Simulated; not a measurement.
# How long does CCSD(T) take for C2H6GaSb?

C2H6GaSb (SMILES [CH3][Sb]1[CH2][GaH]1) has 10 atoms, and is taken here as neutral and with spin multiplicity 1. A run at the CCSD(T)/def2-TZVPP level (244 basis functions) needed 4.3 min, on 4 threads of an Arm Neoverse V2. Every run below took under five minutes.

Neighbour distances include: Ga–Sb 2.56 Å, C–Sb 2.18 to 2.26 Å, Ga–C 1.95 Å, Ga–H 1.55 Å. Single points, run with an electronic-structure code. Settings: core potential. Hardware for each run: 4 threads of an Arm Neoverse V2.

| Method | Basis | Energy (hartree) | Correlation energy (hartree) | HOMO–LUMO gap (eV) | Dipole (D) | Wall time | Notes |
| --- | --- | --- | --- | --- | --- | --- | --- |
| LDA | def2-TZVPP (244 functions) | −2240.76889 | – | 2.11 | – | 1.4 s |  |
| BLYP-D4 | def2-TZVPP (244 functions) | −2244.91335 | – | 2.14 | – | 2.2 s |  |
| B97M-V | def2-TZVPP (244 functions) | −2244.55231 | – | 2.41 | – | 11 s |  |
| r²SCAN-D4 | def2-TZVPP (244 functions) | −2244.95878 | – | 2.62 | 0.89 | 5.5 s | also forces |
| HSE06-D4 | def2-TZVPP (244 functions) | −2244.57638 | – | 3.12 | – | 3.8 s |  |
| PBE0-D4 | def2-TZVPP (244 functions) | −2244.58403 | – | 3.86 | – | 3.6 s |  |
| r²SCANh-D4 | def2-TZVPP (244 functions) | −2244.93181 | – | 3.22 | – | 6.0 s |  |
| B2PLYP | def2-TZVPP (244 functions) | −2244.26926 | – | – | – | 6.5 s | 15 frozen orbitals |
| MP2 | def2-QZVPP (465 functions) | −2243.20559 | −1.44487 | – | – | 26 s | 15 frozen orbitals |
| RPA@PBE | def2-TZVPP (244 functions) | −2243.08145 | −1.43144 | – | – | 7.0 s | 15 frozen orbitals |
| CCSD(T) | def2-TZVPP (244 functions) | −2242.70031 | −0.98501 | – | – | 4.3 min | 15 frozen orbitals |

With matching settings and hardware, B2PLYP/def2-TZVPP took about 4.8 times as long as LDA/def2-TZVPP, RPA@PBE/def2-TZVPP about 5.2 times and CCSD(T)/def2-TZVPP about 190 times. No ratio to LDA/def2-TZVPP is drawn for r²SCAN-D4/def2-TZVPP or MP2/def2-QZVPP, since the runs differ in settings.

The CCSD(T)/def2-TZVPP run was launched with `dft run in.yaml --threads 4 --pin off --events-out ev --progress --plain --max-ram 10444MiB`.

Each time is the wall time of a single run on a shared host, where other jobs can slow it. The times of the program are those of a development build of December 2026. Unless noted, its times include a search for a lower state from other starts. Results belong to these settings; their convergence is not shown here.
